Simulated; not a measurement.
How long does r²SCAN take for CLiSSn?

CLiSSn has 4 atoms, and is taken here with a charge of +1 and with spin multiplicity 1. A run at the r²SCAN-D4/def2-SVP level (67 basis functions) finished in 1.3 s, on 2 threads of an Arm Neoverse V2. Every run below took under ten seconds.

Neighbour distances: Sn–S 2.54 Å, Sn–C 2.20 Å, Li–Sn 2.91 Å, C–S 1.63 Å. Single points, run with an electronic-structure code. Hardware for each run: 2 threads of an Arm Neoverse V2.

Method     Basis                    Energy (hartree)  Wall time  Notes
r²SCAN-D4  def2-SVP (67 functions)  −657.67971        1.3 s      no search from other starts; core potential
HF         STO-3G (46 functions)    −6400.98218       0.42 s

No ratio is drawn from the two times, since the runs differ in settings.

The r²SCAN-D4/def2-SVP run was launched with:
    dft run input.yaml --threads 2 --pin off --max-ram 4350MiB --events-out events.jsonl --progress --plain --runs-dir runs

Each time is the wall time of a single run on a shared host, where other jobs can slow it. The times of the program are those of a development build of December 2026. Unless noted, its times include a search for a lower state from other starts. The results hold for the settings shown, and need not be converged.
